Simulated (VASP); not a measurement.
# Pb2P: results and run times by method

The system is a periodic cell of composition Pb2P. A run at the r²SCAN level (3 atoms, 2×2×1 shifted k mesh) finished in 22 s in VASP, with 1 MPI rank on an Intel Xeon Platinum 8488C (Sapphire Rapids). Every run below took under a minute.

Cell: 3 atoms, space group P1, edges of 4.041, 4.007 and 6.304 Å, angles of 92.4°, 88.2° and 118.9°, 29.75 Å³ per atom. Single points with forces, stress and fields on a grid, run with VASP 6.6.1. Settings: a 2×2×1 shifted k mesh; no spin polarisation.
- PBE (plane waves to 500 eV with PAW (P, Pb_d)): 12 s with 1 MPI rank on an Intel Xeon (Emerald Rapids); no gap, pressure 1.4 GPa, largest force 1.995 eV/Å
- r²SCAN (plane waves to 550 eV with PAW (P, Pb_d)): 22 s with 1 MPI rank on an Intel Xeon Platinum 8488C (Sapphire Rapids); no gap, pressure 0.4 GPa, largest force 2.048 eV/Å

No ratio is drawn from the two times, since the runs differ in hardware and settings. The forces show that the atoms are well away from equilibrium. The time of r²SCAN includes a first step with PBE, which took 5.4 s.

Each step of the r²SCAN run was launched with `mpirun -np 1 vasp_std > vasp.out`.

Times are wall-clock times, each measured once on a shared host, where other jobs can slow it. The 2×2×1 mesh is coarse, and a denser one would cost more. Results belong to these settings; their convergence is not shown here.
